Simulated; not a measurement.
# Timings for Sr5O6: PBE, PBE0 and more

Sr5O6 has 11 atoms, and is taken here as neutral and with spin multiplicity 1. A run at the PBE0-D4/def2-TZVP level (351 basis functions) finished in 17 s, on 4 threads of an Arm Neoverse V1, building on an earlier run.

Neighbour distances: Sr–Sr 3.36 to 4.67 Å, Sr–O 2.13 to 2.56 Å, O–O 1.54 Å. Single points, computed with an electronic-structure code. Settings: def2-TZVP (351 functions); no search from other starts; core potential; started from an earlier run. Each one ran with 4 threads of an Arm Neoverse V1.
- PBE-D4 (also forces): 11 s; energy −605.07222 hartree, HOMO–LUMO gap 1.45 eV, dipole 2.07 D
- r²SCAN-D4: 17 s; energy −605.37240 hartree, HOMO–LUMO gap 1.98 eV
- PBE0-D4: 17 s; energy −604.97628 hartree, HOMO–LUMO gap 3.17 eV

No ratio to PBE-D4 is drawn for r²SCAN-D4 or PBE0-D4, since the runs differ in settings.

The PBE0-D4 run was launched with `dft run in.yaml --threads 4 --pin off --events-out ev --progress --plain --max-ram 6963MiB`.

Times are wall-clock times, each measured once on a host shared with other jobs, which makes it rough. The program was a development build of December 2026, and later builds may differ in speed. Results belong to these settings; their convergence is not shown here.
